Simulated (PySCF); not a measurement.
YNH6S3 at 2 levels of theory: results, times and hardware

YNH6S3 has 11 atoms, and is taken here as neutral and with spin multiplicity 1. A run at the r²SCAN level (129 basis functions) took 13 s in PySCF, on 2 threads of an Arm Neoverse V1, building on an earlier run. Every run below took under a minute.

Neighbour distances: Y–S 2.57 to 2.58 Å, Y–N 2.45 Å, S–H 1.35 Å, N–H 1.02 Å. Single points with forces, run with PySCF 2.14.0. Settings: Y def2-SVP with ECP28, S def2-SVP, H def2-SVP, N def2-SVP (129 functions); density fitting; started from an earlier run. Each one ran with 2 threads of an Arm Neoverse V1.

Method  Energy (hartree)  HOMO–LUMO gap (eV)  Dipole (D)  Wall time
revPBE  −1290.83875       4.20                5.15        8.8 s
r²SCAN  −1290.95959       4.89                5.25        13 s

No cost ratio is given, because of a start from an earlier run.

The r²SCAN run was launched with:
    OMP_NUM_THREADS=2 python run.py

Times are wall-clock times, each measured once on a shared host, where other jobs can slow it. Results belong to these settings; their convergence is not shown here.
